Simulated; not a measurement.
# The cost of calculations on MoSi31C32

The system is a supercell of composition MoSi31C32 with a charge of −1 per cell. A run at the HSE06 level (64 atoms, 1×1×1 shifted k mesh) needed 16 s, on one NVIDIA GB200 GPU and 8 threads of an Arm Neoverse V2. Every run below took under a minute.

Cell: 64 atoms, edges of 8.714 Å, angles of 90°, 10.34 Å³ per atom. Single points with forces, populations and analysis of states, run with an electronic-structure code. Settings: a 1×1×1 shifted k mesh; spin-polarised; symmetry off. Each one ran with one NVIDIA GB200 GPU and 8 threads of an Arm Neoverse V2.

| Method | Basis | Gap (eV) | Largest force (eV/Å) | Net moment (μB) | Wall time |
| --- | --- | --- | --- | --- | --- |
| r²SCAN | PAW, 500 eV | 0.17 | 0.612 | 1.00 | 6.7 s |
| HSE06 | PAW, 420 eV | – | 0.684 | – | 16 s |

No cost ratio is given, since the runs differ in settings. At one k point in this cell, the results of HSE06 may be off. The forces show that the atoms are well away from equilibrium.

The HSE06 run was launched with `dft run in.yaml --threads 8 --pin off --max-ram 118750MiB --runs-dir r --events-out ev --progress --plain --backend cuda --devices 0, --max-vram 170GiB`.

Times are wall-clock times, each measured once on a host shared with other jobs, which makes it rough. Other jobs may have used the GPU too. The times of the program are those of a development build of December 2026. With spin, its times can include a search for a lower state. Gaps lie between the cell's highest filled and lowest empty level on the k mesh. The 1×1×1 mesh is coarse, and a denser one would cost more. Results belong to these settings; their convergence is not shown here.
